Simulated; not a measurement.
# What PBE and HSE06 cost for GeSi23O47

The system is a supercell of composition GeSi23O47 with a charge of +2 per cell. A run at the HSE06 level (71 atoms, 1×1×1 k mesh) finished in 23 s, on one NVIDIA H100 GPU and 4 threads of an AMD EPYC 7R13 (Zen 3). Every run below took under a minute.

Cell: 71 atoms, edges of 10.042, 10.042 and 11.019 Å, angles of 90°, 90° and 120°, 13.55 Å³ per atom. Single points with forces, computed with an electronic-structure code. Settings: no spin polarisation. Each one ran with one NVIDIA H100 GPU and 4 threads of an AMD EPYC 7R13 (Zen 3).

| Method | Basis | k mesh | Gap (eV) | Largest force (eV/Å) | Wall time |
| --- | --- | --- | --- | --- | --- |
| PBE | PAW (an earlier set), 420 eV | 1×1×1 shifted | 3.45 | 0.028 | 6.5 s |
| r²SCAN | PAW (an earlier set), 500 eV | 1×1×1 | 3.95 | 0.655 | 7.3 s |
| HSE06 | PAW (an earlier set), 420 eV | 1×1×1 | 5.25 | 0.851 | 23 s |

No ratio to PBE is drawn for r²SCAN or HSE06, since the runs differ in settings.

Times are wall-clock times, each measured once on a host shared with other jobs, which makes it rough. Other jobs may have used the GPU too. The program was a development build of December 2026, and later builds may differ in speed. Gaps lie between the cell's highest filled and lowest empty level on the k mesh. The 1×1×1 mesh is coarse, and a denser one would cost more. Results belong to these settings; their convergence is not shown here.
